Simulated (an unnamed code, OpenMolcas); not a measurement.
# The cost of calculations on C3H9Al

C3H9Al has 13 atoms, and is taken here with a charge of +1 and with spin multiplicity 2. A run at the CCSD(T)/def2-SVP level (105 basis functions) needed 3.5 min in the unnamed code, on 1 thread of an Arm Neoverse V2.

Neighbour distances: Al–C 1.96 Å, C–H 1.09 to 1.10 Å. Single points, computed with the unnamed code. Settings: def2-SVP (105 functions); unrestricted. Hardware for each run: 1 thread of an Arm Neoverse V2.

| Method | Energy (hartree) | Correlation energy (hartree) | Wall time | Notes |
| --- | --- | --- | --- | --- |
| BLYP | −361.58735 | – | 44 s |  |
| PBE | −361.35183 | – | 47 s |  |
| r²SCAN | −361.56193 | – | 1.9 min |  |
| HF | −360.27819 | – | 24 s |  |
| B3LYP | −361.69242 | – | 66 s |  |
| PBE0 | −361.39731 | – | 90 s |  |
| ωB97M-V | −361.54763 | – | 11 min |  |
| B2PLYP | −361.38484 | – | 69 s | 8 frozen orbitals |
| MP2 | −360.75756 | −0.47937 | 19 s | 8 frozen orbitals |
| RPA@PBE0 | −361.04449 | −0.79186 | 2.1 min | 8 frozen orbitals |
| CCSD(T) | −360.83635 | −0.55815 | 3.5 min | 8 frozen orbitals |

No ratio to PBE is drawn for the higher levels, because of different settings or searches for a lower state. MP2 gives 86 % of the correlation energy of CCSD(T).

The geometry is the same as above. Single points, computed with OpenMolcas 26.06. Settings: def2-SVP (105 functions); unrestricted. Hardware for each run: 1 thread of an Arm Neoverse V1.

| Method | Energy (hartree) |
| --- | --- |
| PBE | −361.35183 |
| r²SCAN | −361.56194 |
| HF | −360.27629 |
| B3LYP | −361.69242 |

The CCSD(T) run was launched with `dft run input.yaml --threads 1 --pin off --max-ram 3480MiB --events-out events.jsonl --progress --plain --runs-dir runs`.

Each time is the wall time of a single run on a host shared with other jobs, which makes it rough. The times of the unnamed code are those of a development build of December 2026. Unless noted, its times include a search for a lower state from other starts. Results belong to these settings; their convergence is not shown here.
